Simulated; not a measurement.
SnN2H3Cl at 3 levels of theory: results, times and hardware

SnN2H3Cl (SMILES N[NH][Sn][Cl]) has 7 atoms, and is taken here as neutral and with spin multiplicity 3, which need not be its ground state. A run at the PBE0/def2-TZVPD level (203 basis functions) finished in 56 s, on 1 thread of an AMD EPYC (Zen 3).

Neighbour distances: Sn–Cl 2.45 Å, Sn–N 2.39 Å, N–N 1.33 Å, N–H 1.01 Å. Single points, computed with an electronic-structure code. Settings: unrestricted. Each run used 1 thread of an AMD EPYC (Zen 3).

Method     Basis                    Energy (hartree)  Wall time  Notes
r²SCAN-D4  def2-SVP (87 functions)  −785.55272        12 s       no search from other starts; core potential
HF         STO-3G (49 functions)    −6527.07389       3.0 s

No cost ratio is given, since the runs differ in settings.

Another geometry was used too. Neighbour distances: Sn–Cl 2.43 Å, Sn–N 2.05 Å, N–N 1.40 Å, N–H 1.02 to 1.03 Å. Single point, computed with an electronic-structure code. Settings: def2-TZVPD (203 functions); unrestricted; core potential. PBE0 took 56 s on 1 thread of an AMD EPYC (Zen 3). Result: energy −785.55361 hartree.

The PBE0/def2-TZVPD run was launched with:
    dft run input.yaml --threads 1 --pin off --max-ram 2610MiB --events-out events.jsonl --progress --plain --runs-dir runs

Each time is the wall time of a single run on a shared host, where other jobs can slow it. The times of the program are those of a development build of December 2026. Unless noted, its times include a search for a lower state from other starts. Results belong to these settings; their convergence is not shown here.
